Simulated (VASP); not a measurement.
# Timings for RbKTi4P6O24: PBE and r²SCAN

The system is a periodic cell of composition RbKTi4P6O24. A run at the r²SCAN level (36 atoms, 3×3×3 k mesh) finished in 56 min in VASP, with 1 MPI rank on an Intel Xeon 6975P-C (Granite Rapids).

Cell: 36 atoms, space group R-3, edges of 9.261 Å, angles of 54.3°, 13.53 Å³ per atom. Single points with forces, stress and field gradients, computed with VASP 6.6.1. Settings: plane waves to 520 eV with PAW (K_sv, O, P, Rb_sv, Ti_sv); no spin polarisation.
- PBE (4×4×4 mesh): 5.9 min on one NVIDIA H100 GPU and 4 MPI ranks on an AMD EPYC 7R13 (Zen 3); gap 2.63 eV, pressure 0.0 GPa, largest force 0.092 eV/Å
- r²SCAN (3×3×3 mesh): 56 min with 1 MPI rank on an Intel Xeon 6975P-C (Granite Rapids); gap 3.02 eV, pressure −5.2 GPa, largest force 0.531 eV/Å

No cost ratio is given, since the runs differ in hardware and settings. The time of r²SCAN includes a first step with PBE, which took 15 min. A busy host probably lengthened the runs of PBE and r²SCAN.

Each step of the r²SCAN run was launched with `mpirun -np 1 vasp_std > vasp.out`.

Each time is the wall time of a single run on a host shared with other jobs, which makes it rough. Other jobs may have used the GPU too. Gaps are read on the k mesh, which can miss the band edges. Results belong to these settings; their convergence is not shown here.
